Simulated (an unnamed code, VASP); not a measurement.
CsPdBr3: results and run times by method

The system is a crystal of composition CsPdBr3. A relaxation of cell and atoms at the r²SCAN+rVV10 level (10 atoms, 4×4×4 k mesh) took 36 min in VASP, with 1 MPI rank on an Intel Xeon.

Starting cell: 10 atoms, space group Pm-3m, edges of 7.346 Å, angles of 60°, 28.04 Å³ per atom. Relaxation of cell and atoms, computed with VASP 6.6.1. Settings: plane waves to 550 eV with PAW (Br, Cs_sv, Pd); a 4×4×4 k mesh; no spin polarisation. r²SCAN+rVV10 took 36 min with 1 MPI rank on an Intel Xeon. Result: relaxed volume 28.81 Å³/atom, no gap.

The time of r²SCAN+rVV10 includes a first relaxation with PBE, which took 4.4 min.

Starting cell: 10 atoms, space group Fm-3m, edges of 7.541 Å, angles of 60°, 30.33 Å³ per atom. Relaxation of cell and atoms, run with the unnamed code. Further output: fields on a grid. Settings: plane waves to 420 eV with PAW; a 4×4×4 k mesh; no spin polarisation; PBEsol. Result: relaxed volume 28.04 Å³/atom, no gap.

Each step of the r²SCAN+rVV10 run was launched with:
    mpirun -np 1 vasp_std > vasp.out

Times are wall-clock times, each measured once on a host shared with other jobs, which makes it rough. The results hold for the settings shown, and need not be converged.
